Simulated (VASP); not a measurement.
# The cost of calculations on GdBr2

The system is a slab of composition GdBr2. A run at the r²SCAN level (3 atoms, 9×9×1 k mesh) needed 90 min in VASP, with 1 MPI rank on an AMD EPYC (Zen 5).

Cell: 3 atoms, edges of 3.856, 3.856 and 32.000 Å, angles of 90°, 90° and 120°. Single points with forces, stress and populations, computed with VASP 6.6.1. Settings: a 9×9×1 k mesh; spin-polarised. Each run used 1 MPI rank on an AMD EPYC (Zen 5).

| Method | Basis | Gap (eV) | Largest force (eV/Å) | Net moment (μB) | Wall time | Notes |
| --- | --- | --- | --- | --- | --- | --- |
| PBE-D3(BJ)+U | PAW (Br, Gd), 520 eV | 0.76 | 0.020 | 8.00 | 14 min | U = 6 eV on Gd |
| r²SCAN | PAW (Br, Gd), 800 eV | 0.82 | 0.002 | 8.00 | 90 min | also fields on a grid |

No ratio is drawn from the two times, since the runs differ in settings. The time of r²SCAN includes a first step with PBE, which took 32 min.

Each step of the r²SCAN run was launched with `mpirun -np 1 vasp_std > vasp.out`.

Times are wall-clock times, each measured once on a host shared with other jobs, which makes it rough. Gaps lie between the cell's highest filled and lowest empty level on the k mesh. Results belong to these settings; their convergence is not shown here.
